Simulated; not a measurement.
# C4H7BCl2: results and run times by method

C4H7BCl2 (SMILES C=CCCB(Cl)Cl) has 14 atoms, and is taken here as neutral and with spin multiplicity 1. A run at the CCSD(T)/def2-SVP level (141 basis functions) needed 20 s, on 4 threads of an Arm Neoverse V2. Every run below took under a minute.

Neighbour distances: B–Cl 1.76 Å, C–C 1.34 to 1.54 Å, B–C 1.56 Å, C–H 1.09 to 1.11 Å. Single points, run with an electronic-structure code. Hardware for each run: 4 threads of an Arm Neoverse V2.
- MP2 (def2-TZVPP, 337 functions; 15 frozen orbitals): 7.2 s; energy −1100.53444 hartree, correlation energy −1.14137 hartree
- CCSD(T) (def2-SVP, 141 functions; 15 frozen orbitals): 20 s; energy −1099.88917 hartree, correlation energy −1.00191 hartree

No cost ratio is given, since the runs differ in settings.

Another geometry was used too. Neighbour distances: B–Cl 1.71 to 1.72 Å, C–C 1.32 to 1.54 Å, B–C 1.59 Å, C–H 1.08 to 1.09 Å. Single point, computed with an electronic-structure code. Settings: def2-SVP (141 functions); no search from other starts. r²SCAN-D4 took 1.6 s on 4 threads of an Arm Neoverse V2. Result: energy −1101.36641 hartree.

The CCSD(T)/def2-SVP run was launched with `dft run input.yaml --threads 4 --pin off --max-ram 7830MiB --events-out events.jsonl --progress --plain --runs-dir runs`.

Times are wall-clock times, each measured once on a host shared with other jobs, which makes it rough. The program was a development build of December 2026, and later builds may differ in speed. Unless noted, its times include a search for a lower state from other starts. Results belong to these settings; their convergence is not shown here.
